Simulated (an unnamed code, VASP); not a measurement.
Ta2C at 2 levels of theory: results, times and hardware

The system is a crystal of composition Ta2C. A relaxation of cell and atoms at the r²SCAN level (9 atoms, 12×12×8 k mesh) took 2.1 min in the unnamed code, on 2 threads of an Intel Xeon 6975P-C (Granite Rapids).

Starting cell: 9 atoms, space group P-31m, edges of 5.405, 5.405 and 4.907 Å, angles of 90°, 90° and 120°, 13.79 Å³ per atom. Relaxation of cell and atoms, computed with the unnamed code. Settings: plane waves to 500 eV with PAW; a 12×12×8 k mesh; no spin polarisation. r²SCAN took 2.1 min on 2 threads of an Intel Xeon 6975P-C (Granite Rapids). Result: relaxed volume 13.79 Å³/atom, no gap.

Another cell: 9 atoms, space group P-31m, edges of 5.372, 5.372 and 4.892 Å, angles of 90°, 90° and 120°, 13.59 Å³ per atom. Single point with forces, stress and fields on a grid, computed with VASP 6.6.1. Settings: plane waves to 520 eV with PAW (C, Ta_pv); a 12×12×8 k mesh; no spin polarisation; PBEsol. Result: no gap, pressure 0.6 GPa, largest force 0.014 eV/Å.

The r²SCAN run was launched with:
    dft run input.yaml --threads 2 --pin off --max-ram 5120MiB --backend cpu --events-out ev --progress --plain --runs-dir out

Times are wall-clock times, each measured once on a host shared with other jobs, which makes it rough. The unnamed code was a development build of December 2026, and later builds may differ in speed. Results belong to these settings; their convergence is not shown here.
